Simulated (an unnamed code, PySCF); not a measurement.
# Timings for Ga2F6: PBE, CCSD(T) and more

Ga2F6 has 8 atoms, and is taken here as neutral and with spin multiplicity 1. A run at the CCSD(T)/def2-SVP level (148 basis functions) needed 58 s in the unnamed code, on 4 threads of an Arm Neoverse V2, building on an earlier run.

Neighbour distances: Ga–Ga 2.94 Å, Ga–F 1.73 to 1.91 Å. Single points, run with the unnamed code. Settings: no search from other starts. Each one ran with 4 threads of an Arm Neoverse V2.

| Method | Basis | Energy (hartree) | Correlation energy (hartree) | HOMO–LUMO gap (eV) | Wall time | Notes |
| --- | --- | --- | --- | --- | --- | --- |
| PBE-D4 | def2-TZVP (282 functions) | −4448.20288 | – | 6.22 | 3.6 s | started from an earlier run |
| r²SCAN-D4 | def2-TZVP (282 functions) | −4449.09599 | – | 7.07 | 7.0 s | started from an earlier run |
| HF | STO-3G (66 functions) | −4390.14797 | – | 15.01 | 0.45 s |  |
| PBE0-D4 | def2-TZVP (282 functions) | −4448.27427 | – | 9.35 | 7.5 s | started from an earlier run |
| r²SCANh-D4 | def2-TZVP (282 functions) | −4449.03987 | – | 8.21 | 11 s | started from an earlier run |
| MP2 | def2-TZVP (282 functions) | −4445.67009 | −1.94281 | – | 8.0 s | 24 frozen orbitals; started from an earlier run |
| RPA@PBE | def2-TZVP (282 functions) | −4446.42578 | −2.85202 | – | 10 s | 24 frozen orbitals; started from an earlier run |
| CCSD(T) | def2-SVP (148 functions) | −4444.01657 | −1.54805 | – | 58 s | 24 frozen orbitals; started from an earlier run |

No ratio to PBE-D4/def2-TZVP is drawn for the higher levels, because of different settings or a start from an earlier run.

Another geometry was used too. Neighbour distances: Ga–Ga 2.92 Å, Ga–F 1.72 to 1.90 Å. Single points, run with PySCF 2.14.0. Settings: density fitting. Each one ran with 2 threads of an AMD EPYC 9R45 (Zen 5).

| Method | Basis | Energy (hartree) | Correlation energy (hartree) | HOMO–LUMO gap (eV) | Notes |
| --- | --- | --- | --- | --- | --- |
| PBE-D4 | def2-TZVPP (282 functions) | −4448.20253 | – | 6.26 |  |
| r²SCAN-D4 | def2-TZVPP (282 functions) | −4449.09617 | – | 7.11 |  |
| PBE0-D4 | def2-TZVPP (282 functions) | −4448.27450 | – | 9.39 |  |
| B2PLYP | def2-TZVPP (282 functions) | −4448.32367 | – | – | 24 frozen orbitals |
| MP2 | def2-TZVPP (282 functions) | −4445.66972 | −1.94221 | – | 24 frozen orbitals |
| CCSD(T) | def2-SVP (148 functions) | −4444.01661 | −1.54867 | – | 24 frozen orbitals |

The CCSD(T)/def2-SVP (unnamed code) run was launched with `dft run in.yaml --threads 4 --pin off --events-out ev --progress --plain --max-ram 4787MiB`.

Times are wall-clock times, each measured once on a host shared with other jobs, which makes it rough. The unnamed code was a development build of December 2026, and later builds may differ in speed. The results hold for the settings shown, and need not be converged.
